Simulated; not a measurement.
# The cost of calculations on Si4Te3

Si4Te3 has 7 atoms, and is taken here with a charge of +1 and with spin multiplicity 2. A run at the PBE0-D4/def2-TZVP level (298 basis functions) finished in 54 s, on 4 threads of an Arm Neoverse V2, building on an earlier run. Every run below took under a minute.

Neighbour distances: Si–Te 2.48 to 2.94 Å, Si–Si 2.44 to 2.59 Å. Single points, computed with an electronic-structure code. Settings: def2-TZVP (298 functions); unrestricted; no search from other starts; core potential; started from an earlier run. Hardware for each run: 4 threads of an Arm Neoverse V2.
- PBE-D4 (also forces): 15 s; energy −1961.36750 hartree
- r²SCAN-D4: 34 s; energy −1962.12604 hartree
- PBE0-D4: 54 s; energy −1961.49161 hartree

No ratio to PBE-D4 is drawn for r²SCAN-D4 or PBE0-D4, since the runs differ in settings.

The PBE0-D4 run was launched with `dft run in.yaml --threads 4 --pin off --events-out ev --progress --plain --max-ram 6963MiB`.

Each time is the wall time of a single run on a host shared with other jobs, which makes it rough. The program was a development build of December 2026, and later builds may differ in speed. The results hold for the settings shown, and need not be converged.
